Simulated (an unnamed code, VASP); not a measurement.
LuSi2: results and run times by method

The system is a crystal of composition LuSi2. A run at the HSE06 level (3 atoms, 5×5×4 k mesh) took 3.4 min in the unnamed code, on 2 threads of an Arm Neoverse V2.

Cell: 3 atoms, space group P6/mmm, edges of 3.750, 3.750 and 4.050 Å, angles of 90°, 90° and 120°, 16.44 Å³ per atom. Single points with forces and stress, run with the unnamed code. Settings: no spin polarisation.

Method   Basis        k mesh  Gap (eV)  Pressure (GPa)  Wall time  Hardware                                       Notes
PBE      PAW, 420 eV  6×6×4   none      16.9            1.3 s      1 thread, Intel Xeon 6975P-C (Granite Rapids)
r²SCAN   PAW, 500 eV  5×5×4   none      15.8            4.4 s      2 threads, Arm Neoverse V2                     also bands on a path
HSE06    PAW, 420 eV  5×5×4   none      16.9            3.4 min    2 threads, Arm Neoverse V2                     also bands on a path and fields on a grid
PBE0     PAW, 420 eV  5×5×4   none      16.5            23 s       2 threads, Arm Neoverse V2
r²SCAN0  PAW, 500 eV  5×5×4   none      15.9            31 s       2 threads, Arm Neoverse V2                     also fields on a grid

No ratio to PBE is drawn for the higher levels, since the runs differ in hardware and settings.

The cell is the same as above. Single points with forces and stress, computed with VASP 6.6.1. Settings: no spin polarisation.

Method  Basis                 k mesh    Gap (eV)  Pressure (GPa)  Hardware                                         Notes
PBE     PAW (Lu, Si), 520 eV  11×11×9   none      17.2            1 MPI rank, Intel Xeon 6975P-C (Granite Rapids)  also fields on a grid
r²SCAN  PAW (Lu, Si), 660 eV  13×13×11  none      16.0            1 MPI rank, Intel Xeon
PBE0    PAW (Lu, Si), 520 eV  5×5×4     none      16.3            1 MPI rank, Intel Xeon 6975P-C (Granite Rapids)  also fields on a grid

Starting cell: 3 atoms, space group P6/mmm, edges of 4.079, 4.079 and 3.777 Å, angles of 90°, 90° and 120°, 18.14 Å³ per atom. Relaxations at fixed volume, run with the unnamed code. Settings: a 10×10×10 k mesh.

Method   Basis                           Gap (eV)  Wall time  Hardware                          Notes
PBE+SOC  fully relativistic PAW, 420 eV  none      11 s       4 threads, AMD EPYC 9R45 (Zen 5)  noncollinear spin; also populations
r²SCAN   PAW, 500 eV                     none      50 s       2 threads, Arm Neoverse N1        no spin polarisation

No cost ratio is given, since the runs differ in hardware and settings.

Starting cell: 3 atoms, space group P6/mmm, edges of 4.019, 4.019 and 3.916 Å, angles of 90°, 90° and 120°, 18.26 Å³ per atom. Relaxation at fixed volume, run with the unnamed code. Settings: plane waves to 420 eV with PAW; a 6×6×6 k mesh; no spin polarisation. HSE06 took 68 s on 4 threads of an AMD EPYC 7R43 (Zen 3). Result: no gap.

The HSE06 (single point) run was launched with:
    dft run input.yaml --threads 2 --pin off --max-ram 5632MiB --backend cpu --events-out ev --progress --plain --runs-dir out

Times are wall-clock times, each measured once on a host shared with other jobs, which makes it rough. The unnamed code was a development build of December 2026, and later builds may differ in speed. With spin, its times can include a search for a lower state. The results hold for the settings shown, and need not be converged.
